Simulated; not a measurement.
# Timings for Ga48O71: PBE, HSE06 and more

The system is a supercell of composition Ga48O71 with a charge of +2 per cell. A run at the HSE06 level (119 atoms, 1×1×1 shifted k mesh) took 53 s, on one NVIDIA GB200 GPU and 8 threads of an Arm Neoverse V2. Every run below took under five minutes.

Cell: 119 atoms, edges of 12.277, 9.142 and 11.621 Å, angles of 90°, 103.7° and 90°, 10.65 Å³ per atom. Single points with forces, populations and analysis of states, computed with an electronic-structure code. Settings: a 1×1×1 shifted k mesh; no spin polarisation; symmetry off.

| Method | Basis | Gap (eV) | Largest force (eV/Å) | Wall time | Hardware |
| --- | --- | --- | --- | --- | --- |
| LDA | PAW, 420 eV | 2.97 | 0.236 | 7.0 s | 1 × NVIDIA H100 + 4 threads, AMD EPYC 7R13 (Zen 3) |
| PBE | PAW, 420 eV | 3.08 | 0.179 | 6.5 s | 1 × NVIDIA H100 + 4 threads, AMD EPYC 7R13 (Zen 3) |
| r²SCAN | PAW, 500 eV | 3.67 | 0.139 | 11 s | 1 × NVIDIA H100 + 4 threads, AMD EPYC 7R13 (Zen 3) |
| HSE06 | PAW, 420 eV | 4.83 | 0.241 | 53 s | 1 × NVIDIA GB200 + 8 threads, Arm Neoverse V2 |
| PBE0 | PAW, 420 eV | 5.57 | 0.242 | 1.8 min | 1 × NVIDIA H100 + 4 threads, AMD EPYC 7R13 (Zen 3) |

No ratio to PBE is drawn for r²SCAN, HSE06 or PBE0, because of different hardware or settings or a GPU on a shared host. From PBE to HSE06 the gap goes from 3.08 to 4.83 eV.

The HSE06 run was launched with `dft run in.yaml --threads 8 --pin off --max-ram 118750MiB --runs-dir r --events-out ev --progress --plain --backend cuda --devices 0, --max-vram 170GiB`.

Each time is the wall time of a single run on a host shared with other jobs, which makes it rough. Other jobs may have used the GPU too. The program was a development build of December 2026, and later builds may differ in speed. Gaps lie between the cell's highest filled and lowest empty level on the k mesh. Results belong to these settings; their convergence is not shown here.
